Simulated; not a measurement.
# InSiH5O4: results and run times by method

InSiH5O4 has 11 atoms, and is taken here as neutral and with spin multiplicity 1. A run at the CCSD(T)/def2-TZVPP level (286 basis functions) needed 9.3 min, on 4 threads of an Arm Neoverse V2. Every run below took under ten minutes.

Neighbour distances include: In–Si 2.92 Å, In–O 2.08 to 2.42 Å, Si–O 1.59 to 1.69 Å, In–H 1.71 Å. Single points, run with an electronic-structure code. Settings: core potential. Hardware for each run: 4 threads of an Arm Neoverse V2.

| Method | Basis | Energy (hartree) | Correlation energy (hartree) | HOMO–LUMO gap (eV) | Dipole (D) | Wall time | Notes |
| --- | --- | --- | --- | --- | --- | --- | --- |
| LDA | def2-TZVPP (286 functions) | −780.28122 | – | 4.88 | – | 1.9 s |  |
| BLYP-D4 | def2-TZVPP (286 functions) | −783.82986 | – | 4.89 | – | 3.9 s |  |
| B97M-V | def2-TZVPP (286 functions) | −783.75438 | – | 5.44 | – | 13 s |  |
| r²SCAN-D4 | def2-TZVPP (286 functions) | −783.81958 | – | 5.68 | 1.28 | 8.0 s | also forces |
| CAM-B3LYP-D4 | def2-TZVPP (286 functions) | −783.81965 | – | 9.27 | – | 6.0 s |  |
| HSE06-D4 | def2-TZVPP (286 functions) | −783.45159 | – | 6.37 | – | 5.5 s |  |
| PBE0-D4 | def2-TZVPP (286 functions) | −783.47338 | – | 7.12 | – | 5.0 s |  |
| PBE-QIDH | def2-TZVPP (286 functions) | −783.14752 | – | – | – | 8.5 s | 13 frozen orbitals |
| MP2 | def2-QZVPP (530 functions) | −782.56638 | −1.64104 | – | – | 31 s | 13 frozen orbitals |
| RPA@PBE | def2-TZVPP (286 functions) | −782.86560 | −2.05676 | – | – | 8.5 s | 13 frozen orbitals |
| CCSD(T) | def2-TZVPP (286 functions) | −782.31991 | −1.42095 | – | – | 9.3 min | 13 frozen orbitals |

With matching settings and hardware, PBE-QIDH/def2-TZVPP took about 4.5 times as long as LDA/def2-TZVPP, RPA@PBE/def2-TZVPP about 4.5 times and CCSD(T)/def2-TZVPP about 290 times. No ratio to LDA/def2-TZVPP is drawn for r²SCAN-D4/def2-TZVPP or MP2/def2-QZVPP, since the runs differ in settings.

The CCSD(T)/def2-TZVPP run was launched with `dft run in.yaml --threads 4 --pin off --events-out ev --progress --plain --max-ram 11315MiB`.

Times are wall-clock times, each measured once on a host shared with other jobs, which makes it rough. The program was a development build of December 2026, and later builds may differ in speed. Unless noted, its times include a search for a lower state from other starts. The results hold for the settings shown, and need not be converged.
